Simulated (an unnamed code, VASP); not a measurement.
# The cost of calculations on C16H

The system is a supercell of composition C16H with a charge of +1 per cell. A relaxation of the atoms at the r²SCAN-D3(BJ) level (17 atoms, 3×3×3 k mesh) took 86 s in the unnamed code, on 2 threads of an Intel Xeon Platinum 8488C (Sapphire Rapids).

Starting cell: 17 atoms, edges of 5.049 Å, angles of 60°, 5.35 Å³ per atom. Relaxation of the atoms, computed with the unnamed code. Settings: plane waves to 500 eV with PAW; a 3×3×3 k mesh; no spin polarisation. r²SCAN-D3(BJ) took 86 s on 2 threads of an Intel Xeon Platinum 8488C (Sapphire Rapids). Result: gap 2.36 eV.

Cell: 17 atoms, edges of 5.049 Å, angles of 60°, 5.35 Å³ per atom. Its atoms' positions may differ from those above. Single point with forces and stress, run with VASP 6.6.1. Settings: plane waves to 520 eV with PAW (C, H); a 3×3×3 k mesh; no spin polarisation; PBE. Result: largest force 0.019 eV/Å.

The r²SCAN-D3(BJ) run was launched with `dft run input.yaml --threads 2 --pin off --max-ram 5120MiB --backend cpu --events-out ev --progress --plain --runs-dir out`.

Times are wall-clock times, each measured once on a shared host, where other jobs can slow it. The unnamed code was a development build of December 2026, and later builds may differ in speed. Gaps lie between the cell's highest filled and lowest empty level on the k mesh. The results hold for the settings shown, and need not be converged.
